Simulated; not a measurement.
# What HF and r²SCAN cost for CH7AlO4

CH7AlO4 has 13 atoms, and is taken here as neutral and with spin multiplicity 1. A run at the r²SCAN-D4/def2-SVP level (123 basis functions) finished in 1.1 s, on 2 threads of an Intel Xeon 6975P-C (Granite Rapids). Every run below took under ten seconds.

Neighbour distances include: Al–O 1.67 to 1.87 Å, C–O 1.22 to 1.27 Å, Al–H 1.54 to 1.59 Å, O–H 0.95 to 1.06 Å. No bond of normal length joins CH5AlO3 and H2O, which come within 1.49 Å. Single points, computed with an electronic-structure code. Hardware for each run: 2 threads of an Intel Xeon 6975P-C (Granite Rapids).
- r²SCAN-D4 (def2-SVP, 123 functions; no search from other starts): 1.1 s; energy −585.19172 hartree, HOMO–LUMO gap 4.01 eV
- HF (STO-3G, 41 functions): 0.16 s; energy −575.82596 hartree

No ratio is drawn from the two times, since the runs differ in settings.

The r²SCAN-D4/def2-SVP run was launched with `dft run input.yaml --threads 2 --pin off --max-ram 5220MiB --events-out events.jsonl --progress --plain --runs-dir runs`.

Times are wall-clock times, each measured once on a host shared with other jobs, which makes it rough. The program was a development build of December 2026, and later builds may differ in speed. Unless noted, its times include a search for a lower state from other starts. Results belong to these settings; their convergence is not shown here.
